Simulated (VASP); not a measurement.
# Sn2GeO2 at 2 levels of theory: results, times and hardware

The system is a crystal of composition Sn2GeO2. A run at the r²SCAN level (5 atoms, 12×12×12 k mesh) finished in 9.3 min in VASP, with 8 MPI ranks on an Intel Xeon 6975P-C (Granite Rapids).

Cell: 5 atoms, space group I4/mmm, edges of 6.943 Å, angles of 149.1°, 149.1° and 44.2°, 17.55 Å³ per atom. Single points with forces and stress, run with VASP 6.6.1. Settings: plane waves to 520 eV with PAW (Ge_d, O, Sn_d); a 12×12×12 k mesh; no spin polarisation.

| Method | Gap (eV) | Pressure (GPa) | Largest force (eV/Å) | Wall time | Hardware | Notes |
| --- | --- | --- | --- | --- | --- | --- |
| PBE | none | 0.0 | 0.004 | 13 min | 4 MPI ranks, Intel Xeon Platinum 8488C (Sapphire Rapids) | also bands on a path |
| r²SCAN | none | −3.8 | 0.518 | 9.3 min | 8 MPI ranks, Intel Xeon 6975P-C (Granite Rapids) |  |

No ratio is drawn from the two times, since the runs differ in hardware and settings.

The r²SCAN run was launched with `mpirun -np 8 vasp_std > vasp.out`.

Each time is the wall time of a single run on a host shared with other jobs, which makes it rough. The results hold for the settings shown, and need not be converged.
